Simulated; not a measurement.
C2H6AlCl2N at 12 levels of theory: results, times and hardware

C2H6AlCl2N has 12 atoms, and is taken here as neutral and with spin multiplicity 1. A run at the CCSD(T)/def2-TZVPP level (303 basis functions) needed 4.5 min, on 8 threads of an Intel Xeon at 2.5 GHz. Every run below took under five minutes.

Neighbour distances include: Al–Cl 2.10 Å, Al–N 1.89 Å, Al–C 2.10 to 2.22 Å, C–N 1.34 Å. The geometry comes from a search for a transition state. Single points, computed with an electronic-structure code. Each run used 8 threads of an Intel Xeon at 2.5 GHz.

Method     Basis                       Energy (hartree)  Correlation energy (hartree)  HOMO–LUMO gap (eV)  Wall time  Notes
BLYP-D4    def2-TZVPP (303 functions)  −1297.56930       –                             –                   3.7 s
PBE-D4     def2-TZVPP (303 functions)  −1296.93480       –                             –                   3.5 s
B97M-V     def2-TZVPP (303 functions)  −1297.31406       –                             –                   11 s
r²SCAN-D4  def2-TZVPP (303 functions)  −1297.45782       –                             –                   6.5 s
HF         STO-3G (48 functions)       −1280.33039       –                             –                   0.76 s
B3LYP-D4   def2-TZVPP (303 functions)  −1297.68607       –                             –                   6.0 s
PBE0-D4    def2-TZVPP (303 functions)  −1297.04465       –                             5.96                6.5 s
ωB97M-V    def2-TZVPP (303 functions)  −1297.48896       –                             –                   13 s
B2PLYP     def2-TZVPP (303 functions)  −1297.11770       –                             –                   11 s       18 frozen orbitals
MP2        def2-QZVPP (561 functions)  −1295.93423       −1.10295                      –                   48 s       18 frozen orbitals
RPA@PBE    def2-TZVPP (303 functions)  −1296.40453       −1.68368                      –                   9.1 s      18 frozen orbitals
CCSD(T)    def2-TZVPP (303 functions)  −1295.91938       −1.12709                      –                   4.5 min    18 frozen orbitals

With matching settings and hardware, B2PLYP/def2-TZVPP took about 3.2 times as long as PBE-D4/def2-TZVPP, RPA@PBE/def2-TZVPP about 2.6 times and CCSD(T)/def2-TZVPP about 77 times. No ratio to PBE-D4/def2-TZVPP is drawn for MP2/def2-QZVPP, since the runs differ in settings.

The CCSD(T)/def2-TZVPP run was launched with:
    dft run in.yaml --threads 8 --pin off --events-out ev --progress --plain --max-ram 19148MiB

Times are wall-clock times, each measured once on a host shared with other jobs, which makes it rough. The times of the program are those of a development build of December 2026. Unless noted, its times include a search for a lower state from other starts. Results belong to these settings; their convergence is not shown here.
